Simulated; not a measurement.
# The cost of calculations on CH4GeN

CH4GeN has 7 atoms, and is taken here with a charge of −1 and with spin multiplicity 1. A geometry optimisation at the PBE0-D4/def2-TZVPD level (164 basis functions) finished in 3.0 min, on 2 threads of an Arm Neoverse V2. Every run below took under five minutes.

Neighbour distances at the start: Ge–C 1.75 Å, Ge–H 1.58 Å, N–H 1.03 to 1.05 Å. No bond of normal length joins NH3 and CHGe, which come within 2.20 Å. Geometry optimisation, computed with an electronic-structure code. Settings: def2-TZVPD (164 functions). PBE0-D4 took 3.0 min on 2 threads of an Arm Neoverse V2. Result: energy −2171.88308 hartree.

Neighbour distances at the start: Ge–C 1.95 Å, Ge–H 1.51 Å, N–H 1.02 Å. No bond of normal length joins NH3 and CHGe, which come within 1.49 Å. Geometry optimisation, computed with an electronic-structure code. Settings: def2-SVPD (110 functions). PBE-D4 took 42 s on 2 threads of an Arm Neoverse V2. Result: energy −2171.37900 hartree.

The PBE0-D4/def2-TZVPD run was launched with `dft run in.yaml --threads 2 --pin off --events-out ev --progress --plain --max-ram 4352MiB`.

Each time is the wall time of a single run on a host shared with other jobs, which makes it rough. The program was a development build of December 2026, and later builds may differ in speed. Unless noted, its times include a search for a lower state from other starts. The results hold for the settings shown, and need not be converged.
